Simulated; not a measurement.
# CH5FSi2: results and run times by method

CH5FSi2 (SMILES [CH2][SiH+][SiH2]F) has 9 atoms, and is taken here with a charge of +1 and with spin multiplicity 2. A run at the r²SCAN-D4/def2-SVP level (89 basis functions) finished in 4.2 s, on 1 thread of an Intel Xeon Platinum 8259CL (Cascade Lake). Every run below took under ten seconds.

Neighbour distances include: Si–Si 2.40 Å, Si–F 1.60 Å, Si–C 1.80 Å, Si–H 1.45 to 1.46 Å. Single points, run with an electronic-structure code. Settings: unrestricted. Each one ran with 1 thread of an Intel Xeon Platinum 8259CL (Cascade Lake).
- r²SCAN-D4 (def2-SVP, 89 functions; no search from other starts): 4.2 s; energy −719.19704 hartree
- HF (STO-3G, 33 functions): 0.38 s; energy −709.32987 hartree

No ratio is drawn from the two times, since the runs differ in settings.

The r²SCAN-D4/def2-SVP run was launched with `dft run input.yaml --threads 1 --pin off --max-ram 2610MiB --events-out events.jsonl --progress --plain --runs-dir runs`.

Each time is the wall time of a single run on a shared host, where other jobs can slow it. The times of the program are those of a development build of December 2026. Unless noted, its times include a search for a lower state from other starts. The results hold for the settings shown, and need not be converged.
